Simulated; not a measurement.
# Timings for C6H14N4O2W: PBE, PBE0 and more

C6H14N4O2W has 27 atoms, and is taken here with a charge of −1 and with spin multiplicity 2. A run at the PBE0-D4/def2-TZVP level (496 basis functions) took 12 s, on one NVIDIA H100 GPU and 2 threads of an AMD EPYC 7R13 (Zen 3). Every run below took under a minute.

Neighbour distances include: W–O 1.74 Å, W–N 2.09 to 2.38 Å, W–C 2.67 Å, C–N 1.31 to 1.44 Å. Single points, run with an electronic-structure code. Settings: def2-TZVP (496 functions); unrestricted; no search from other starts; density fitting; core potential. Each run used one NVIDIA H100 GPU and 2 threads of an AMD EPYC 7R13 (Zen 3).

| Method | Energy (hartree) | Wall time | Notes |
| --- | --- | --- | --- |
| PBE-D4 | −673.38843 | 10 s | started from an earlier run |
| BHLYP-D4 | −673.52385 | 14 s | started from an earlier run |
| PBE0-D4 | −673.32919 | 12 s |  |

No ratio to PBE-D4 is drawn for BHLYP-D4 or PBE0-D4, because of different settings or a start from an earlier run. The highest filled level lies above zero in at least one run, where the extra charge is then held only by the finite basis.

The PBE0-D4 run was launched with `dft run in.yaml --threads 2 --pin off --events-out ev --progress --plain --max-ram 32768MiB --backend cuda --devices 0, --max-vram 18GiB`.

Each time is the wall time of a single run on a shared host, where other jobs can slow it. Other jobs may have used the GPU too. The times of the program are those of a development build of December 2026. Results belong to these settings; their convergence is not shown here.
